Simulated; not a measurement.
# The cost of calculations on C2H3BSn

C2H3BSn (SMILES B[C]1=[Sn]=[CH]1) has 7 atoms, and is taken here as neutral and with spin multiplicity 1. A run at the r²SCAN-D4/def2-SVP level (83 basis functions) needed 1.4 s, on 2 threads of an Arm Neoverse V2. Every run below took under ten seconds.

Neighbour distances include: Sn–C 2.12 to 2.25 Å, C–C 1.33 Å, B–C 1.47 Å, C–H 1.08 Å. Single points, run with an electronic-structure code. Hardware for each run: 2 threads of an Arm Neoverse V2.

| Method | Basis | Energy (hartree) | Wall time | Notes |
| --- | --- | --- | --- | --- |
| r²SCAN-D4 | def2-SVP (83 functions) | −317.03117 | 1.4 s | no search from other starts; core potential |
| HF | STO-3G (45 functions) | −6064.11211 | 0.30 s |  |

No ratio is drawn from the two times, since the runs differ in settings.

The r²SCAN-D4/def2-SVP run was launched with `dft run input.yaml --threads 2 --pin off --max-ram 4350MiB --events-out events.jsonl --progress --plain --runs-dir runs`.

Each time is the wall time of a single run on a host shared with other jobs, which makes it rough. The program was a development build of December 2026, and later builds may differ in speed. Unless noted, its times include a search for a lower state from other starts. The results hold for the settings shown, and need not be converged.
